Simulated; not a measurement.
# C2H5BF: results and run times by method

C2H5BF (SMILES CB[CH+]F) has 9 atoms, and is taken here with a charge of +1 and with spin multiplicity 1. A run at the CCSD(T)/def2-TZVPP level (194 basis functions) needed 64 s, on 2 threads of an Arm Neoverse V2. Every run below took under five minutes.

Neighbour distances: C–F 1.26 Å, B–C 1.53 to 1.54 Å, C–H 1.09 to 1.11 Å, B–H 1.21 Å. Single points, computed with an electronic-structure code. Settings: def2-TZVPP (194 functions). Each run used 2 threads of an Arm Neoverse V2.

| Method | Energy (hartree) | Correlation energy (hartree) | HOMO–LUMO gap (eV) | Wall time | Notes |
| --- | --- | --- | --- | --- | --- |
| PBE-D4 | −203.38097 | – | – | 1.9 s |  |
| r²SCAN-D4 | −203.51581 | – | – | 3.4 s |  |
| B3LYP-D4 | −203.64080 | – | – | 2.5 s |  |
| PBE0-D4 | −203.39441 | – | 5.81 | 2.4 s |  |
| ωB97M-V | −203.53910 | – | – | 8.0 s |  |
| CCSD(T) | −203.22208 | −0.71020 | – | 64 s | 4 frozen orbitals |

On like hardware and at like settings, r²SCAN-D4 took about 1.8 times as long as PBE-D4, ωB97M-V about 4.2 times and CCSD(T) about 34 times.

The CCSD(T) run was launched with `dft run in.yaml --threads 2 --pin off --events-out ev --progress --plain --max-ram 4352MiB`.

Times are wall-clock times, each measured once on a shared host, where other jobs can slow it. The program was a development build of December 2026, and later builds may differ in speed. Unless noted, its times include a search for a lower state from other starts. Results belong to these settings; their convergence is not shown here.
